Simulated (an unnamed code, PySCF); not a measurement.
# BHOF3 at 13 levels of theory: results, times and hardware

BHOF3 has 6 atoms, and is taken here with a charge of −1 and with spin multiplicity 1. A run at the CCSD(T)/def2-TZVPPD level (214 basis functions) needed 22 s in the unnamed code, on 4 threads of an Intel Xeon 6975P-C (Granite Rapids).

Neighbour distances: B–F 1.40 to 1.42 Å, B–O 1.45 Å, O–H 0.96 Å. Single points, run with the unnamed code. Each one ran with 4 threads of an Intel Xeon 6975P-C (Granite Rapids).

| Method | Basis | Energy (hartree) | Correlation energy (hartree) | HOMO–LUMO gap (eV) | Wall time | Notes |
| --- | --- | --- | --- | --- | --- | --- |
| BLYP-D4 | def2-TZVPPD (214 functions) | −400.64197 | – | – | 0.90 s |  |
| PBE-D4 | def2-TZVPPD (214 functions) | −400.27761 | – | – | 0.65 s |  |
| B97M-V | def2-TZVPPD (214 functions) | −400.55462 | – | – | 2.1 s |  |
| r²SCAN-D4 | def2-TZVPPD (214 functions) | −400.50573 | – | – | 1.1 s |  |
| HF | STO-3G (26 functions) | −392.97652 | – | – | 0.10 s |  |
| B3LYP-D4 | def2-TZVPPD (214 functions) | −400.69114 | – | – | 1.1 s |  |
| HSE06-D4 | def2-TZVPPD (214 functions) | −400.26286 | – | – | 1.1 s |  |
| PBE0-D4 | def2-TZVPPD (214 functions) | −400.28001 | – | 7.05 | 0.90 s |  |
| B2PLYP | def2-TZVPPD (214 functions) | −400.45869 | – | – | 1.9 s | 5 frozen orbitals |
| MP2 | def2-QZVPPD (360 functions) | −400.12886 | −1.21449 | – | 5.0 s | 5 frozen orbitals |
| CCSD(T) | def2-TZVPPD (214 functions) | −400.05390 | −1.15545 | – | 22 s | 5 frozen orbitals |

On like hardware and at like settings, HSE06-D4/def2-TZVPPD took about 0.50 times as long as B97M-V/def2-TZVPPD, B2PLYP/def2-TZVPPD about as long and CCSD(T)/def2-TZVPPD about 10 times. A ratio under one can come from fewer iterations or a quieter host. No ratio to B97M-V/def2-TZVPPD is drawn for PBE0-D4/def2-TZVPPD or MP2/def2-QZVPPD, because of different settings or a very short run.

Another geometry was used too. Neighbour distances: B–F 1.39 to 1.42 Å, B–O 1.43 Å, O–H 0.96 Å. NMR calculations, computed with PySCF 2.14.0 (with in-house routines). Settings: pcSseg-1 (90 functions); density fitting. Each one ran with 1 thread of an Intel Xeon at 2.3 GHz.

| Method | Mean H shielding (ppm) | HOMO–LUMO gap (eV) |
| --- | --- | --- |
| PBE | 32.92 | 6.62 |
| PBE0 | 32.67 | 9.49 |

The CCSD(T)/def2-TZVPPD run was launched with `dft run in.yaml --threads 4 --pin off --events-out ev --progress --plain --max-ram 9574MiB`.

Each time is the wall time of a single run on a shared host, where other jobs can slow it. The unnamed code was a development build of December 2026, and later builds may differ in speed. Unless noted, its times include a search for a lower state from other starts. The results hold for the settings shown, and need not be converged.
